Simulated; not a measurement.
# What r²SCAN and PBE0 cost for CH3F2In

CH3F2In (SMILES F[CH2][InH][F]) has 7 atoms, and is taken here as neutral and with spin multiplicity 3, which need not be its ground state. A run at the PBE0/STO-3G level (45 basis functions) finished in 2.1 s, on 2 threads of an Arm Neoverse V2.

Neighbour distances include: In–F 1.97 Å, In–C 2.25 Å, C–F 1.37 Å, In–H 1.73 Å. Single point, computed with an electronic-structure code. Settings: def2-SVP (83 functions); unrestricted; no search from other starts; core potential. r²SCAN-D4 took 1.8 s on 2 threads of an Intel Xeon Platinum 8488C (Sapphire Rapids). Result: energy −429.32907 hartree.

Another geometry was used too. Neighbour distances include: In–F 2.01 Å, In–C 2.24 Å, C–F 1.27 Å, In–H 1.71 Å. The geometry need not be a minimum. Single point, run with an electronic-structure code. Settings: STO-3G (45 functions); restricted open-shell. PBE0 took 2.1 s on 2 threads of an Arm Neoverse V2. Result: energy −5920.41670 hartree.

The PBE0/STO-3G run was launched with `dft run in.yaml --threads 2 --pin off --events-out ev --progress --plain --max-ram 4352MiB`.

Each time is the wall time of a single run on a shared host, where other jobs can slow it. The times of the program are those of a development build of December 2026. Unless noted, its times include a search for a lower state from other starts. Results belong to these settings; their convergence is not shown here.
